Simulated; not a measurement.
# What PBE and PBE0 cost for C8H4Nb

C8H4Nb has 13 atoms, and is taken here with a charge of +1 and with spin multiplicity 3, which need not be its ground state. A run at the PBE0-D4/def2-TZVP level (312 basis functions) took 56 s, on 4 threads of an Arm Neoverse V1.

Neighbour distances: Nb–C 2.07 Å, C–C 1.24 Å, C–H 1.08 Å. Single points, computed with an electronic-structure code. Settings: def2-TZVP (312 functions); unrestricted; no search from other starts; core potential. Hardware for each run: 4 threads of an Arm Neoverse V1.

| Method | Energy (hartree) | Wall time | Notes |
| --- | --- | --- | --- |
| PBE-D4 | −363.38276 | 22 s | started from an earlier run |
| PBE0-D4 | −363.32421 | 56 s |  |
| r²SCAN0-D4 | −363.46763 | 3.6 min | started from an earlier run |

No ratio to PBE-D4 is drawn for PBE0-D4 or r²SCAN0-D4, because of different settings or a start from an earlier run.

The PBE0-D4 run was launched with `dft run in.yaml --threads 4 --pin off --events-out ev --progress --plain --max-ram 6963MiB`.

Each time is the wall time of a single run on a shared host, where other jobs can slow it. The times of the program are those of a development build of December 2026. The results hold for the settings shown, and need not be converged.
